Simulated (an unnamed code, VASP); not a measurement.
# How long does r²SCAN take for Rb3NbTe4?

The system is a crystal of composition Rb3NbTe4. A relaxation of cell and atoms at the r²SCAN+rVV10 level (8 atoms, 6×4×2 k mesh) took 2.3 min in the unnamed code, on 4 threads of an Arm Neoverse V1.

Starting cell: 8 atoms, space group Pmmm, edges of 3.677, 6.545 and 12.098 Å, angles of 90°, 36.39 Å³ per atom. Relaxation of cell and atoms, run with the unnamed code. Settings: plane waves to 500 eV with PAW; a 6×4×2 k mesh; no spin polarisation. r²SCAN+rVV10 took 2.3 min on 4 threads of an Arm Neoverse V1. Result: relaxed volume 38.00 Å³/atom, no gap.

The cell is the same as at the start above. Single point with forces, stress and fields on a grid, computed with VASP 6.6.1. Settings: plane waves to 500 eV with PAW (Nb_sv, Rb_sv, Te); a 4×4×2 k mesh; no spin polarisation; PBEsol. Result: no gap, pressure 0.1 GPa, largest force 0.006 eV/Å.

The r²SCAN+rVV10 run was launched with `dft run input.yaml --threads 4 --pin off --max-ram 4608MiB --backend cpu --events-out ev --progress --plain --runs-dir out`.

Each time is the wall time of a single run on a shared host, where other jobs can slow it. The times of the unnamed code are those of a development build of December 2026. Results belong to these settings; their convergence is not shown here.
